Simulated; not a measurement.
# C4H4ClF3O at 2 levels of theory: results, times and hardware

C4H4ClF3O (SMILES FC(=COC(F)F)CCl) has 13 atoms, and is taken here as neutral and with spin multiplicity 1. A run at the r²SCAN-D4/def2-SVP level (150 basis functions) needed 2.1 s, on 4 threads of an Arm Neoverse V1. Every run below took under ten seconds.

Neighbour distances include: C–Cl 1.80 Å, C–F 1.34 to 1.36 Å, C–O 1.36 to 1.37 Å, C–C 1.33 to 1.49 Å. Single points, run with an electronic-structure code. Hardware for each run: 4 threads of an Arm Neoverse V1.

| Method | Basis | Energy (hartree) | Wall time | Notes |
| --- | --- | --- | --- | --- |
| r²SCAN-D4 | def2-SVP (150 functions) | −988.92032 | 2.1 s | no search from other starts |
| HF | STO-3G (53 functions) | −974.44569 | 0.22 s |  |

No ratio is drawn from the two times, since the runs differ in settings.

The r²SCAN-D4/def2-SVP run was launched with `dft run input.yaml --threads 4 --pin off --max-ram 7830MiB --events-out events.jsonl --progress --plain --runs-dir runs`.

Each time is the wall time of a single run on a host shared with other jobs, which makes it rough. The times of the program are those of a development build of December 2026. Unless noted, its times include a search for a lower state from other starts. The results hold for the settings shown, and need not be converged.
